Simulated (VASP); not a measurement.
# HoHg: results and run times by method

The system is a crystal of composition HoHg. A run at the r²SCAN level (2 atoms, 10×10×10 k mesh) took 7.5 min in VASP, with 1 MPI rank on an Intel Xeon 6975P-C (Granite Rapids). Every run below took under ten minutes.

Cell: 2 atoms, space group Pm-3m, edges of 3.646 Å, angles of 90°, 24.23 Å³ per atom. Single points with populations, computed with VASP 6.6.1. Settings: spin-polarised.

| Method | Basis | k mesh | Gap (eV) | Pressure (GPa) | Net moment (μB) | Wall time | Hardware |
| --- | --- | --- | --- | --- | --- | --- | --- |
| PBE | PAW (Hg, Ho), 520 eV | 7×7×7 | none | 6.4 | 3.44 | 53 s | 1 MPI rank, Intel Xeon Platinum 8559C (Emerald Rapids) |
| PBEsol | PAW (Hg, Ho), 600 eV | 9×9×9 | none | 2.0 | 3.51 | 2.4 min | 1 MPI rank, AMD EPYC 7R43 (Zen 3) |

No cost ratio is given, since the runs differ in hardware and settings.

Another cell: 2 atoms, space group Pm-3m, edges of 3.757 Å, angles of 90°, 26.51 Å³ per atom. Single point with populations, run with VASP 6.6.1. Settings: plane waves to 800 eV with PAW (Hg, Ho); a 10×10×10 k mesh; spin-polarised. r²SCAN took 7.5 min with 1 MPI rank on an Intel Xeon 6975P-C (Granite Rapids). Result: no gap, pressure −0.8 GPa, net moment 3.48 μB.

The time of r²SCAN includes a first step with PBE, which took 2.9 min.

Each step of the r²SCAN run was launched with `mpirun -np 1 vasp_std > vasp.out`.

Times are wall-clock times, each measured once on a host shared with other jobs, which makes it rough. Some runs may not have reached the lowest state. Results belong to these settings; their convergence is not shown here.
